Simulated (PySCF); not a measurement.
# Timings for C19H18P: KT3 and PBE0

C19H18P (SMILES C[P+](c1ccccc1)(c1ccccc1)c1ccccc1) has 38 atoms, and is taken here with a charge of +1 and with spin multiplicity 1. An NMR calculation at the PBE0/pcSseg-2 level (979 basis functions) finished in 3.7 min in PySCF, on 4 threads of an Arm Neoverse N1.

Neighbour distances: C–P 1.80 to 1.81 Å, C–C 1.39 to 1.40 Å, C–H 1.09 to 1.10 Å. NMR calculations, computed with PySCF 2.14.0 (with in-house routines). Settings: pcSseg-2 (979 functions); density fitting. Each run used 4 threads of an Arm Neoverse N1.

| Method | Mean C shielding (ppm) | Mean H shielding (ppm) | HOMO–LUMO gap (eV) | Wall time |
| --- | --- | --- | --- | --- |
| KT3 | 58.6 | 24.57 | 4.40 | 1.9 min |
| PBE0 | 50.0 | 24.20 | 6.20 | 3.7 min |

No ratio is drawn from the two times, since the runs differ in settings.

Each time is the wall time of a single run on a host shared with other jobs, which makes it rough. The results hold for the settings shown, and need not be converged.
